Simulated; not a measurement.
# Cr2N2 at 3 levels of theory: results, times and hardware

Cr2N2 has 4 atoms, and is taken here with a charge of +1 and with spin multiplicity 2. A run at the PBE0-D4/def2-TZVP level (152 basis functions) finished in 5.0 s, on 4 threads of an Arm Neoverse V2, building on an earlier run. Every run below took under ten seconds.

Neighbour distances: Cr–Cr 1.72 Å, Cr–N 1.95 Å, N–N 1.26 Å. Single points, computed with an electronic-structure code. Settings: def2-TZVP (152 functions); unrestricted; no search from other starts; started from an earlier run. Hardware for each run: 4 threads of an Arm Neoverse V2.
- PBE-D4: 3.6 s; energy −2197.61241 hartree
- r²SCAN-D4: 8.5 s; energy −2198.04060 hartree
- PBE0-D4: 5.0 s; energy −2197.55202 hartree

No ratio to PBE-D4 is drawn for r²SCAN-D4 or PBE0-D4, because of a start from an earlier run. ⟨S²⟩ of the unrestricted determinant reaches 2.92, against 0.75 for a pure spin state.

The PBE0-D4 run was launched with `dft run in.yaml --threads 4 --pin off --events-out ev --progress --plain --max-ram 3916MiB`.

Times are wall-clock times, each measured once on a shared host, where other jobs can slow it. The times of the program are those of a development build of December 2026. Results belong to these settings; their convergence is not shown here.
